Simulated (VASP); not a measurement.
# Timings for OsAl: LDA and r²SCAN

The system is a slab of composition OsAl. A run at the r²SCAN level (2 atoms, 12×9×1 k mesh) finished in 94 s in VASP, with 1 MPI rank on an Intel Xeon. Every run below took under five minutes.

Cell: 2 atoms, edges of 2.997, 4.239 and 7.000 Å, angles of 90°. Single point with forces and stress, computed with VASP 6.6.1. Settings: plane waves to 580 eV with PAW (Al, Os); a 12×9×1 k mesh; no spin polarisation. r²SCAN took 94 s with 1 MPI rank on an Intel Xeon. Result: no gap.

The time of r²SCAN includes a first step with PBE, which took 30 s.

Another structure of this composition: 2 atoms, edges of 2.998, 2.998 and 15.499 Å, angles of 90°. Single point with forces, stress and fields on a grid, computed with VASP 6.6.1. Settings: plane waves to 520 eV with PAW (Al, Os); a 6×6×1 k mesh; no spin polarisation. LDA took 18 s with 1 MPI rank on an Intel Xeon. Result: no gap, largest force 2.294 eV/Å.

The forces show that the atoms are well away from equilibrium.

Each step of the r²SCAN run was launched with `mpirun -np 1 vasp_std > vasp.out`.

Each time is the wall time of a single run on a host shared with other jobs, which makes it rough. The 12×9×1 mesh is coarse, and a denser one would cost more. The results hold for the settings shown, and need not be converged.
